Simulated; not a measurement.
# The cost of calculations on C2H2AlF

C2H2AlF (SMILES F[C]1=[CH][AlH]1) has 6 atoms, and is taken here as neutral and with spin multiplicity 1. A run at the CCSD(T)/def2-TZVPP level (163 basis functions) needed 9.5 s, on 2 threads of an Arm Neoverse V1.

Neighbour distances include: Al–C 1.85 to 1.87 Å, C–F 1.33 Å, C–C 1.36 Å, Al–H 1.57 Å. Single points, run with an electronic-structure code. Each run used 2 threads of an Arm Neoverse V1.

| Method | Basis | Energy (hartree) | Correlation energy (hartree) | HOMO–LUMO gap (eV) | Dipole (D) | Wall time | Notes |
| --- | --- | --- | --- | --- | --- | --- | --- |
| LDA | def2-TZVPP (163 functions) | −417.28291 | – | 4.24 | – | 0.90 s |  |
| revPBE-D4 | def2-TZVPP (163 functions) | −419.58784 | – | 4.39 | – | 1.6 s |  |
| B97M-V | def2-TZVPP (163 functions) | −419.59448 | – | 4.89 | – | 6.5 s |  |
| r²SCAN-D4 | def2-TZVPP (163 functions) | −419.56747 | – | 4.98 | 2.09 | 3.7 s | also forces |
| HSE06-D4 | def2-TZVPP (163 functions) | −419.36410 | – | 5.60 | – | 2.1 s |  |
| LC-ωPBE | def2-TZVPP (163 functions) | −419.47876 | – | 11.01 | – | 1.9 s |  |
| PBE0-D4 | def2-TZVPP (163 functions) | −419.37846 | – | 6.37 | – | 2.0 s |  |
| PBE-QIDH | def2-TZVPP (163 functions) | −419.25723 | – | – | – | 3.6 s | 8 frozen orbitals |
| MP2 | def2-QZVPP (301 functions) | −418.93715 | −0.67503 | – | – | 9.0 s | 8 frozen orbitals |
| RPA@PBE | def2-TZVPP (163 functions) | −419.20130 | −1.00343 | – | – | 4.0 s | 8 frozen orbitals |
| CCSD(T) | def2-TZVPP (163 functions) | −418.91941 | −0.67192 | – | – | 9.5 s | 8 frozen orbitals |

On like hardware and at like settings, PBE-QIDH/def2-TZVPP took about 2.3 times as long as revPBE-D4/def2-TZVPP, RPA@PBE/def2-TZVPP about 2.6 times and CCSD(T)/def2-TZVPP about 6.1 times. No ratio to revPBE-D4/def2-TZVPP is drawn for r²SCAN-D4/def2-TZVPP or MP2/def2-QZVPP, since the runs differ in settings.

The CCSD(T)/def2-TZVPP run was launched with `dft run in.yaml --threads 2 --pin off --events-out ev --progress --plain --max-ram 4352MiB`.

Each time is the wall time of a single run on a shared host, where other jobs can slow it. The program was a development build of December 2026, and later builds may differ in speed. Unless noted, its times include a search for a lower state from other starts. Results belong to these settings; their convergence is not shown here.
